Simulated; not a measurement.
CH6F2NSi: results and run times by method

CH6F2NSi (SMILES FC[NH2+][SiH2]F) has 11 atoms, and is taken here with a charge of +1 and with spin multiplicity 1. A run at the r²SCAN-D4/def2-SVP level (104 basis functions) took 1.9 s, on 2 threads of an Intel Xeon Platinum 8259CL (Cascade Lake).

Neighbour distances include: Si–F 1.59 Å, Si–N 1.94 Å, C–F 1.35 Å, C–N 1.48 Å. Single points, run with an electronic-structure code. Each run used 2 threads of an Intel Xeon Platinum 8259CL (Cascade Lake).

Method     Basis                     Energy (hartree)  HOMO–LUMO gap (eV)  Wall time  Notes
r²SCAN-D4  def2-SVP (104 functions)  −584.95618        7.84                1.9 s      no search from other starts
HF         STO-3G (35 functions)     −576.19530        –                   0.34 s

No ratio is drawn from the two times, since the runs differ in settings.

The r²SCAN-D4/def2-SVP run was launched with:
    dft run input.yaml --threads 2 --pin off --max-ram 4350MiB --events-out events.jsonl --progress --plain --runs-dir runs

Each time is the wall time of a single run on a host shared with other jobs, which makes it rough. The program was a development build of December 2026, and later builds may differ in speed. Unless noted, its times include a search for a lower state from other starts. Results belong to these settings; their convergence is not shown here.
